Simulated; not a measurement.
# How long does r²SCAN take for CH3SiZn?

CH3SiZn has 6 atoms, and is taken here with a charge of −1 and with spin multiplicity 3, which need not be its ground state. A run at the r²SCAN-D4/def2-SVPD level (102 basis functions) finished in 14 s, on 1 thread of an AMD EPYC (Zen 3). Every run below took under a minute.

Neighbour distances: Zn–Si 2.32 Å, Si–C 1.82 Å, C–H 1.09 Å. No bond of normal length joins CH2SiZn and H, which come within 2.01 Å. Single points, run with an electronic-structure code. Settings: unrestricted. Each one ran with 1 thread of an AMD EPYC (Zen 3).

| Method | Basis | Energy (hartree) | Wall time | Notes |
| --- | --- | --- | --- | --- |
| r²SCAN-D4 | def2-SVPD (102 functions) | −2108.26277 | 14 s | no search from other starts |
| HF | STO-3G (35 functions) | −2081.94870 | 41 s |  |

No ratio is drawn from the two times, since the runs differ in settings. The highest filled level lies above zero in at least one run, where the extra charge is then held only by the finite basis. ⟨S²⟩ of the unrestricted determinant reaches 3.68, against 2.00 for a pure spin state.

The r²SCAN-D4/def2-SVPD run was launched with `dft run input.yaml --threads 1 --pin off --max-ram 2610MiB --events-out events.jsonl --progress --plain --runs-dir runs`.

Times are wall-clock times, each measured once on a host shared with other jobs, which makes it rough. The program was a development build of December 2026, and later builds may differ in speed. Unless noted, its times include a search for a lower state from other starts. Results belong to these settings; their convergence is not shown here.
